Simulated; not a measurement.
# Timings for C6H10O4: BLYP, CCSD(T) and more

C6H10O4 (SMILES CCOC(=O)C(=O)OCC) has 20 atoms, and is taken here as neutral and with spin multiplicity 1. A run at the CCSD(T)/def2-TZVPP level (450 basis functions) finished in 45 s, on one NVIDIA H100 GPU and 4 threads of an AMD EPYC 7R13 (Zen 3). Every run below took under a minute.

Neighbour distances: C–O 1.20 to 1.44 Å, C–C 1.51 to 1.53 Å, C–H 1.09 Å. Single points, computed with an electronic-structure code. Each run used one NVIDIA H100 GPU and 4 threads of an AMD EPYC 7R13 (Zen 3).

| Method | Basis | Energy (hartree) | Correlation energy (hartree) | HOMO–LUMO gap (eV) | Dipole (D) | Wall time | Notes |
| --- | --- | --- | --- | --- | --- | --- | --- |
| BLYP-D4 | def2-TZVPP (450 functions) | −535.66929 | – | 3.95 | – | 4.4 s |  |
| revPBE-D4 | def2-TZVPP (450 functions) | −535.67663 | – | 3.94 | – | 4.0 s |  |
| B97M-V | def2-TZVPP (450 functions) | −535.70674 | – | 4.65 | – | 6.0 s |  |
| r²SCAN-D4 | def2-TZVPP (450 functions) | −535.51007 | – | 4.39 | 0.72 | 6.5 s | also forces |
| CAM-B3LYP-D4 | def2-TZVPP (450 functions) | −535.57928 | – | 9.29 | – | 9.0 s |  |
| HSE06-D4 | def2-TZVPP (450 functions) | −535.17157 | – | 5.81 | – | 8.0 s |  |
| PBE0-D4 | def2-TZVPP (450 functions) | −535.19940 | – | 6.60 | – | 4.6 s |  |
| PBE-QIDH | def2-TZVPP (450 functions) | −535.10662 | – | – | – | 7.0 s | 10 frozen orbitals |
| MP2 | def2-QZVPP (870 functions) | −534.79764 | −2.05659 | – | – | 14 s | 10 frozen orbitals |
| RPA@PBE | def2-TZVPP (450 functions) | −535.62173 | −3.02577 | – | – | 9.0 s | 10 frozen orbitals |
| CCSD(T) | def2-TZVPP (450 functions) | −534.76328 | −2.04629 | – | – | 45 s | 10 frozen orbitals |

No ratio to BLYP-D4/def2-TZVPP is drawn for the higher levels, because of different settings or a GPU on a shared host.

The CCSD(T)/def2-TZVPP run was launched with `dft run in.yaml --threads 4 --pin off --events-out ev --progress --plain --max-ram 66560MiB --backend cuda --devices 0, --max-vram 37GiB`.

Each time is the wall time of a single run on a shared host, where other jobs can slow it. Other jobs may have used the GPU too. The program was a development build of December 2026, and later builds may differ in speed. Unless noted, its times include a search for a lower state from other starts. Results belong to these settings; their convergence is not shown here.
